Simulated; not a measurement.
# How long does PBE0 take for CuH6O3Cl?

CuH6O3Cl has 11 atoms, and is taken here with a charge of +2 and with spin multiplicity 1. A run at the PBE0-D4/def2-TZVP level (211 basis functions) finished in 4.6 s, on 4 threads of an Arm Neoverse V2. Every run below took under ten seconds.

Neighbour distances: Cu–Cl 2.20 Å, Cu–O 2.02 to 2.03 Å, O–H 0.98 to 0.99 Å. Single points, run with an electronic-structure code. Settings: def2-TZVP (211 functions); no search from other starts. Each one ran with 4 threads of an Arm Neoverse V2.

| Method | Energy (hartree) | HOMO–LUMO gap (eV) | Wall time | Notes |
| --- | --- | --- | --- | --- |
| LDA | −2323.52651 | – | 1.7 s | started from an earlier run |
| PBE-D4 | −2328.76037 | 0.01 | 2.8 s | started from an earlier run |
| PBE0-D4 | −2328.76304 | 2.27 | 4.6 s |  |

No ratio to PBE-D4 is drawn for PBE0-D4, since the runs differ in settings.

The PBE0-D4 run was launched with `dft run in.yaml --threads 4 --pin off --events-out ev --progress --plain --max-ram 4787MiB`.

Times are wall-clock times, each measured once on a shared host, where other jobs can slow it. The program was a development build of December 2026, and later builds may differ in speed. The results hold for the settings shown, and need not be converged.
